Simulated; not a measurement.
# The cost of calculations on CH3GaO2Se

CH3GaO2Se has 8 atoms, and is taken here as neutral and with spin multiplicity 1. A run at the CCSD(T)/def2-TZVPP level (231 basis functions) needed 4.8 min, on 4 threads of an Arm Neoverse V2. Every run below took under five minutes.

Neighbour distances include: Ga–Se 2.43 Å, C–Se 1.89 Å, Ga–O 2.18 Å, C–O 1.19 to 1.40 Å. Single points, run with an electronic-structure code. Each one ran with 4 threads of an Arm Neoverse V2.

| Method | Basis | Energy (hartree) | Correlation energy (hartree) | HOMO–LUMO gap (eV) | Dipole (D) | Wall time | Notes |
| --- | --- | --- | --- | --- | --- | --- | --- |
| LDA | def2-TZVPP (231 functions) | −4509.02500 | – | 4.22 | – | 1.5 s |  |
| BLYP-D4 | def2-TZVPP (231 functions) | −4516.97775 | – | 4.25 | – | 2.6 s |  |
| B97M-V | def2-TZVPP (231 functions) | −4516.03894 | – | 4.80 | – | 10 s |  |
| r²SCAN-D4 | def2-TZVPP (231 functions) | −4516.77862 | – | 4.94 | 2.64 | 6.5 s | also forces |
| BHLYP-D4 | def2-TZVPP (231 functions) | −4516.75605 | – | 7.95 | – | 4.4 s |  |
| HSE06-D4 | def2-TZVPP (231 functions) | −4516.14664 | – | 5.48 | – | 4.5 s |  |
| PBE0-D4 | def2-TZVPP (231 functions) | −4516.15295 | – | 6.23 | – | 4.4 s |  |
| B2PLYP | def2-TZVPP (231 functions) | −4516.01607 | – | – | – | 7.5 s | 21 frozen orbitals |
| MP2 | def2-QZVPP (439 functions) | −4514.36912 | −1.72238 | – | – | 29 s | 21 frozen orbitals |
| RPA@PBE | def2-TZVPP (231 functions) | −4514.16927 | −1.71199 | – | – | 6.0 s | 21 frozen orbitals |
| CCSD(T) | def2-TZVPP (231 functions) | −4513.72745 | −1.17668 | – | – | 4.8 min | 21 frozen orbitals |

With matching settings and hardware, B2PLYP/def2-TZVPP took about 5.0 times as long as LDA/def2-TZVPP, RPA@PBE/def2-TZVPP about 4.0 times and CCSD(T)/def2-TZVPP about 190 times. No ratio to LDA/def2-TZVPP is drawn for r²SCAN-D4/def2-TZVPP or MP2/def2-QZVPP, since the runs differ in settings.

The CCSD(T)/def2-TZVPP run was launched with `dft run in.yaml --threads 4 --pin off --events-out ev --progress --plain --max-ram 10444MiB`.

Each time is the wall time of a single run on a host shared with other jobs, which makes it rough. The program was a development build of December 2026, and later builds may differ in speed. Unless noted, its times include a search for a lower state from other starts. The results hold for the settings shown, and need not be converged.
